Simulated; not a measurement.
# The cost of calculations on CH3ClSiSn

CH3ClSiSn (SMILES C[Si](Cl)=[Sn]) has 7 atoms, and is taken here as neutral and with spin multiplicity 3, which need not be its ground state. A run at the CCSD(T)/def2-SVP level (91 basis functions) needed 38 s, on 1 thread of an Arm Neoverse V1. Every run below took under a minute.

Neighbour distances: Sn–Si 2.57 Å, Si–Cl 2.10 Å, Si–C 1.89 Å, C–H 1.10 Å. Single points, run with an electronic-structure code. Settings: unrestricted; core potential. Hardware for each run: 1 thread of an Arm Neoverse V1.

| Method | Basis | Energy (hartree) | Correlation energy (hartree) | Wall time | Notes |
| --- | --- | --- | --- | --- | --- |
| MP2 | def2-TZVPP (207 functions) | −1002.22739 | −0.75375 | 30 s | 15 frozen orbitals |
| CCSD(T) | def2-SVP (91 functions) | −1001.65633 | −0.49538 | 38 s | 15 frozen orbitals |

No ratio is drawn from the two times, since the runs differ in settings.

Another geometry was used too. Neighbour distances: Sn–Si 2.46 Å, Si–Cl 2.07 Å, Si–C 1.92 Å, C–H 1.09 Å. Single point, run with an electronic-structure code. Settings: def2-SVP (91 functions); unrestricted; no search from other starts; core potential. r²SCAN-D4 took 5.4 s on 1 thread of an Arm Neoverse V1. Result: energy −1003.65770 hartree.

The CCSD(T)/def2-SVP run was launched with `dft run input.yaml --threads 1 --pin off --max-ram 2610MiB --events-out events.jsonl --progress --plain --runs-dir runs`.

Each time is the wall time of a single run on a shared host, where other jobs can slow it. The times of the program are those of a development build of December 2026. Unless noted, its times include a search for a lower state from other starts. Results belong to these settings; their convergence is not shown here.
